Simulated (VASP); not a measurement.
# Rb15Te8: results and run times by method

The system is a supercell of composition Rb15Te8 with a charge of −1 per cell. A run at the r²SCAN level (23 atoms, 1×1×1 k mesh) needed 8.1 min in VASP, with 1 MPI rank on an AMD EPYC (Zen 5).

Cell: 23 atoms, edges of 12.165 Å, angles of 60°, 55.34 Å³ per atom. Single point with forces and stress, computed with VASP 6.6.1. Settings: plane waves to 400 eV with PAW (Rb_sv, Te); a 2×2×2 k mesh; no spin polarisation. PBE took 17 min with 1 MPI rank on an Intel Xeon.

Another structure of this composition: 23 atoms, edges of 10.244, 10.244 and 10.815 Å, angles of 90°, 90° and 105.3°, 47.60 Å³ per atom. Single point with forces and stress, computed with VASP 6.6.1. Settings: plane waves to 440 eV with PAW (Rb_sv, Te); a 1×1×1 k mesh; no spin polarisation. r²SCAN took 8.1 min with 1 MPI rank on an AMD EPYC (Zen 5). Result: largest force 1.052 eV/Å.

The forces show that the atoms are well away from equilibrium. The time of r²SCAN includes a first step with PBE, which took 2.1 min.

Each step of the r²SCAN run was launched with `mpirun -np 1 vasp_gam > vasp.out`.

Times are wall-clock times, each measured once on a shared host, where other jobs can slow it. The results hold for the settings shown, and need not be converged.
